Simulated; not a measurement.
# Ba2CoAg2Se2O2: results and run times by method

The system is a crystal of composition Ba2CoAg2Se2O2. A run at the r²SCAN+U level (18 atoms, 4×8×8 k mesh) needed 2.4 min, on 4 threads of an Intel Xeon Platinum 8488C (Sapphire Rapids).

Cell: 9 atoms, space group I4/mmm, edges of 10.454 Å, angles of 156.7°, 156.7° and 33.2°, 19.85 Å³ per atom. Single point with forces, stress, bands on a path and field gradients, computed with an electronic-structure code. Settings: plane waves to 360 eV with PAW with unfrozen cores; an 11×11×11 k mesh; spin-polarised. LDA took 15 min on 4 threads of an Arm Neoverse V2. Result: no gap, pressure −7.0 GPa, largest force 0.228 eV/Å, net moment 2.53 μB.

Another cell: 18 atoms, space group I4/mmm, edges of 20.907, 10.454 and 10.454 Å, angles of 156.7°, 156.7° and 33.2°, 19.85 Å³ per atom. Single point with forces and stress, run with an electronic-structure code. Settings: plane waves to 500 eV with PAW (an earlier set); a 4×8×8 k mesh; no spin polarisation. r²SCAN+U (U = 3 eV on Co) took 2.4 min on 4 threads of an Intel Xeon Platinum 8488C (Sapphire Rapids). Result: no gap, pressure −1.8 GPa, largest force 0.505 eV/Å.

The forces show that the atoms are well away from equilibrium.

The r²SCAN+U run was launched with `dft run input.yaml --threads 4 --pin off --max-ram 10240MiB --backend cpu --events-out ev --progress --plain --runs-dir out`.

Times are wall-clock times, each measured once on a host shared with other jobs, which makes it rough. The times of the program are those of a development build of December 2026. With spin, its times can include a search for a lower state. Results belong to these settings; their convergence is not shown here.
